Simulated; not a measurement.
# How long does CCSD(T) take for CH3NSi?

CH3NSi has 6 atoms, and is taken here as neutral and with spin multiplicity 1. A run at the CCSD(T)/def2-TZVPP level (146 basis functions) needed 13 s, on 2 threads of an Arm Neoverse V1.

Neighbour distances: Si–N 1.74 Å, C–N 1.17 Å, Si–H 1.48 Å. Single points, run with an electronic-structure code. Each one ran with 2 threads of an Arm Neoverse V1.

| Method | Basis | Energy (hartree) | Correlation energy (hartree) | HOMO–LUMO gap (eV) | Wall time | Notes |
| --- | --- | --- | --- | --- | --- | --- |
| LDA | def2-TZVPP (146 functions) | −382.17849 | – | – | 0.70 s |  |
| PBE-D4 | def2-TZVPP (146 functions) | −383.90204 | – | – | 1.1 s |  |
| B97M-V | def2-TZVPP (146 functions) | −384.09116 | – | – | 5.5 s |  |
| r²SCAN-D4 | def2-TZVPP (146 functions) | −384.08868 | – | – | 2.6 s |  |
| B3LYP-D4 | def2-TZVPP (146 functions) | −384.20678 | – | – | 1.6 s |  |
| PBE0-D4 | def2-TZVPP (146 functions) | −383.93487 | – | 8.72 | 1.4 s |  |
| ωB97M-V | def2-TZVPP (146 functions) | −384.12098 | – | – | 5.5 s |  |
| B2PLYP | def2-TZVPP (146 functions) | −383.98160 | – | – | 2.5 s | 7 frozen orbitals |
| MP2 | def2-QZVPP (274 functions) | −383.53420 | −0.47647 | – | 9.0 s | 7 frozen orbitals |
| RPA@PBE | def2-TZVPP (146 functions) | −383.77256 | −0.76464 | – | 2.4 s | 7 frozen orbitals |
| CCSD(T) | def2-TZVPP (146 functions) | −383.53939 | −0.49476 | – | 13 s | 7 frozen orbitals |

On like hardware and at like settings, B2PLYP/def2-TZVPP took about 2.4 times as long as PBE-D4/def2-TZVPP, RPA@PBE/def2-TZVPP about 2.3 times and CCSD(T)/def2-TZVPP about 12 times. No ratio to PBE-D4/def2-TZVPP is drawn for MP2/def2-QZVPP, since the runs differ in settings.

Neighbour distances at the start: Si–N 1.75 Å, C–N 1.17 Å, Si–H 1.47 Å. Geometry optimisations, run with an electronic-structure code. Settings: cc-pV(T+d)Z (141 functions).

| Method | Energy (hartree) | Correlation energy (hartree) | Dipole (D) | Wall time | Hardware | Notes |
| --- | --- | --- | --- | --- | --- | --- |
| PBE | −383.89909 | – | 3.14 | 15 s | 1 thread, Intel Xeon at 2.3 GHz |  |
| r²SCAN | −384.08968 | – | 3.08 | 17 s | 1 thread, Intel Xeon at 2.3 GHz |  |
| HF | −383.04702 | – | 2.79 | 15 s | 1 thread, Intel Xeon at 2.3 GHz |  |
| B3LYP | −384.20165 | – | 3.07 | 17 s | 1 thread, Intel Xeon at 2.3 GHz |  |
| MP2 | −383.49273 | −0.44788 | – | 41 s | 1 thread, Intel Xeon at 2.3 GHz | 7 frozen orbitals |
| CCSD(T) | −383.54187 | −0.49684 | – | 2.2 min | 8 threads, Arm Neoverse N1 | 7 frozen orbitals |

No ratio to PBE is drawn for the higher levels, because of different hardware or possibly different numbers of steps.

The CCSD(T)/def2-TZVPP run was launched with `dft run in.yaml --threads 2 --pin off --events-out ev --progress --plain --max-ram 4352MiB`.

Times are wall-clock times, each measured once on a host shared with other jobs, which makes it rough. The times of the program are those of a development build of December 2026. Unless noted, its times include a search for a lower state from other starts. Results belong to these settings; their convergence is not shown here.
